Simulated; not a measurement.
# Pt3B at 3 levels of theory: results, times and hardware

Pt3B has 4 atoms, and is taken here with a charge of +1 and with spin multiplicity 1. A run at the PBE0-D4/def2-TZVP level (151 basis functions) took 3.3 s, on 4 threads of an Arm Neoverse V1, building on an earlier run. Every run below took under ten seconds.

Neighbour distances: Pt–Pt 2.65 Å, Pt–B 1.88 to 2.01 Å. Single points, computed with an electronic-structure code. Settings: def2-TZVP (151 functions); no search from other starts; core potential; started from an earlier run. Hardware for each run: 4 threads of an Arm Neoverse V1.

| Method | Energy (hartree) | HOMO–LUMO gap (eV) | Wall time |
| --- | --- | --- | --- |
| PBE-D4 | −382.78361 | 0.44 | 2.2 s |
| r²SCAN-D4 | −382.80624 | 0.72 | 5.5 s |
| PBE0-D4 | −382.60215 | 2.73 | 3.3 s |

No ratio to PBE-D4 is drawn for r²SCAN-D4 or PBE0-D4, because of a start from an earlier run.

The PBE0-D4 run was launched with `dft run in.yaml --threads 4 --pin off --events-out ev --progress --plain --max-ram 3916MiB`.

Times are wall-clock times, each measured once on a shared host, where other jobs can slow it. The program was a development build of December 2026, and later builds may differ in speed. The results hold for the settings shown, and need not be converged.
